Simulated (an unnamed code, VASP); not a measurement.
# What PBE and r²SCAN cost for Ta2W

The system is a crystal of composition Ta2W. A relaxation of cell and atoms at the r²SCAN level (3 atoms, 6×6×4 k mesh) took 35 min in VASP, with 1 MPI rank on an AMD EPYC 7R13 (Zen 3).

Starting cell: 3 atoms, space group P6/mmm, edges of 3.672, 3.672 and 3.965 Å, angles of 90°, 90° and 120°, 15.43 Å³ per atom. Relaxation of cell and atoms, computed with VASP 6.6.1. Settings: plane waves to 600 eV with PAW (Ta_pv, W_sv); a 6×6×4 k mesh; no spin polarisation. r²SCAN took 35 min with 1 MPI rank on an AMD EPYC 7R13 (Zen 3). Result: relaxed volume 17.48 Å³/atom, no gap.

The time of r²SCAN includes a first step with PBE, which took 16 s.

Starting cell: 3 atoms, space group P6/mmm, edges of 4.123, 4.123 and 3.255 Å, angles of 90°, 90° and 120°, 15.97 Å³ per atom. Relaxation of cell and atoms, run with the unnamed code. Settings: plane waves to 420 eV with PAW; a 6×6×6 k mesh; no spin polarisation; PBE. Result: relaxed volume 17.78 Å³/atom, no gap.

Each step of the r²SCAN run was launched with `mpirun -np 1 vasp_std > vasp.out`.

Times are wall-clock times, each measured once on a host shared with other jobs, which makes it rough. The results hold for the settings shown, and need not be converged.
